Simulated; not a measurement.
What PBE and HSE06 cost for Ga64HO96

The system is a supercell of composition Ga64HO96. A run at the HSE06 level (161 atoms, 1×1×1 k mesh) needed 76 s, on one NVIDIA H100 GPU and 4 threads of an AMD EPYC 7R13 (Zen 3). Every run below took under five minutes.

Cell: 161 atoms, edges of 12.456, 12.333 and 11.754 Å, angles of 90°, 103.7° and 90°, 10.90 Å³ per atom. Single points with forces, computed with an electronic-structure code. Settings: spin-polarised; total moment held. Each run used one NVIDIA H100 GPU and 4 threads of an AMD EPYC 7R13 (Zen 3).

Method  Basis                         k mesh         Gap (eV)  Largest force (eV/Å)  Net moment (μB)  Wall time
PBE     PAW (an earlier set), 420 eV  1×1×1 shifted  0.02      0.029                 1.00             9.5 s
r²SCAN  PAW (an earlier set), 500 eV  1×1×1          0.03      0.425                 1.00             14 s
HSE06   PAW (an earlier set), 420 eV  1×1×1          0.16      0.618                 1.00             76 s

No ratio to PBE is drawn for r²SCAN or HSE06, since the runs differ in settings. At one k point in this cell, the results of HSE06 may be off.

Times are wall-clock times, each measured once on a shared host, where other jobs can slow it. Other jobs may have used the GPU too. The program was a development build of December 2026, and later builds may differ in speed. With spin, its times can include a search for a lower state. Gaps lie between the cell's highest filled and lowest empty level on the k mesh. Results belong to these settings; their convergence is not shown here.
